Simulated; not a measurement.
# PdBr2 at 9 levels of theory: results, times and hardware

PdBr2 has 3 atoms, and is taken here as neutral and with spin multiplicity 5, which need not be its ground state. A run at the RPA@PBE/def2-TZVP level (136 basis functions) needed 9.0 s, on 2 threads of an Intel Xeon Platinum 8488C (Sapphire Rapids), building on an earlier run.

Neighbour distances: Pd–Br 2.46 Å. Single points, run with an electronic-structure code. Settings: def2-TZVP (136 functions); unrestricted; no search from other starts; core potential; started from an earlier run. Each run used 2 threads of an Intel Xeon Platinum 8488C (Sapphire Rapids).

| Method | Energy (hartree) | Correlation energy (hartree) | Wall time | Notes |
| --- | --- | --- | --- | --- |
| PBE-D4 | −5275.38569 | – | 8.0 s |  |
| revPBE-D4 | −5275.76147 | – | 12 s |  |
| r²SCAN-D4 | −5276.14757 | – | 17 s |  |
| HF | −5271.81809 | – | 9.5 s |  |
| BHLYP-D4 | −5275.98030 | – | 14 s |  |
| PBE0-D4 | −5275.50949 | – | 11 s |  |
| r²SCANh-D4 | −5276.11897 | – | 18 s |  |
| MP2 | −5272.76608 | −0.94799 | 11 s | 18 frozen orbitals |
| RPA@PBE | −5273.18391 | −1.51302 | 9.0 s | 18 frozen orbitals |

No ratio to PBE-D4 is drawn for the higher levels, because of a start from an earlier run.

The RPA@PBE run was launched with `dft run in.yaml --threads 2 --pin off --events-out ev --progress --plain --max-ram 4352MiB`.

Each time is the wall time of a single run on a shared host, where other jobs can slow it. The program was a development build of December 2026, and later builds may differ in speed. The results hold for the settings shown, and need not be converged.
